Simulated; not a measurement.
# Timings for TiSnO4: PBE, HSE06 and more

The system is a crystal of composition TiSnO4. A run at the HSE06 level (12 atoms, 4×4×2 k mesh) finished in 47 s, on one NVIDIA H100 GPU and 2 threads of an AMD EPYC 7R13 (Zen 3). Every run below took under a minute.

Cell: 12 atoms, space group P2_1/m, edges of 5.375, 3.313 and 7.371 Å, angles of 90°, 79.2° and 90°, 10.74 Å³ per atom. Single points with forces, stress and bands on a path, run with an electronic-structure code. Settings: no spin polarisation. Each run used one NVIDIA H100 GPU and 2 threads of an AMD EPYC 7R13 (Zen 3).
- PBE (plane waves to 420 eV with PAW; 6×8×4 mesh): 6.1 s; gap 2.65 eV, pressure 7.0 GPa, largest force 0.352 eV/Å
- r²SCAN (plane waves to 500 eV with PAW; 6×8×4 mesh; also fields on a grid): 5.6 s; gap 3.08 eV, pressure 0.0 GPa, largest force 0.003 eV/Å
- HSE06 (plane waves to 420 eV with PAW; 4×4×2 mesh): 47 s; gap 4.24 eV, pressure −2.5 GPa, largest force 0.255 eV/Å
- PBE0 (plane waves to 420 eV with PAW; 4×4×2 mesh): 44 s; gap 4.99 eV, pressure −2.6 GPa, largest force 0.257 eV/Å

No ratio to PBE is drawn for r²SCAN, HSE06 or PBE0, since the runs differ in settings.

Starting cell: 12 atoms, space group P2_1/m, edges of 5.475, 3.334 and 7.467 Å, angles of 90°, 79.6° and 90°, 11.17 Å³ per atom. Relaxation of cell and atoms, run with an electronic-structure code. Settings: plane waves to 500 eV with PAW; a 4×8×4 k mesh; no spin polarisation. r²SCAN took 33 s on one NVIDIA H100 GPU and 2 threads of an AMD EPYC 7R13 (Zen 3). Result: relaxed volume 10.74 Å³/atom, gap 3.08 eV.

Times are wall-clock times, each measured once on a host shared with other jobs, which makes it rough. Other jobs may have used the GPU too. The times of the program are those of a development build of December 2026. Gaps are read on the k mesh, which can miss the band edges. Results belong to these settings; their convergence is not shown here.
